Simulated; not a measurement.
# How long does HSE06 take for NbSi11O24?

The system is a supercell of composition NbSi11O24. A run at the HSE06 level (36 atoms, 1×1×1 shifted k mesh) finished in 72 s, on 8 threads of an Intel Xeon Platinum 8259CL (Cascade Lake), building on an earlier run. Every run below took under five minutes.

Cell: 36 atoms, edges of 7.454, 7.454 and 10.042 Å, angles of 70.3°, 70.3° and 71.4°, 13.36 Å³ per atom. Single points with forces, computed with an electronic-structure code. Settings: a 1×1×1 shifted k mesh; spin-polarised; total moment held. Each one ran with 8 threads of an Intel Xeon Platinum 8259CL (Cascade Lake).

| Method | Basis | Gap (eV) | Largest force (eV/Å) | Net moment (μB) | Wall time | Notes |
| --- | --- | --- | --- | --- | --- | --- |
| PBE | PAW (an earlier set), 550 eV | 0.63 | 0.026 | 1.00 | 7.7 s |  |
| r²SCAN | PAW (an earlier set), 500 eV | 1.07 | 0.396 | 1.00 | 14 s |  |
| HSE06 | PAW (an earlier set), 420 eV | 2.42 | 0.545 | 1.00 | 72 s | started from an earlier run; also populations, field gradients and analysis of states |

No ratio to PBE is drawn for r²SCAN or HSE06, since the runs differ in settings.

The HSE06 run was launched with `dft run input.yaml --threads 8 --pin off --max-ram 19783MiB --backend cpu --events-out ev --progress --plain --runs-dir out`.

Each time is the wall time of a single run on a shared host, where other jobs can slow it. The program was a development build of December 2026, and later builds may differ in speed. With spin, its times can include a search for a lower state. Gaps lie between the cell's highest filled and lowest empty level on the k mesh. The 1×1×1 mesh is coarse, and a denser one would cost more. Results belong to these settings; their convergence is not shown here.
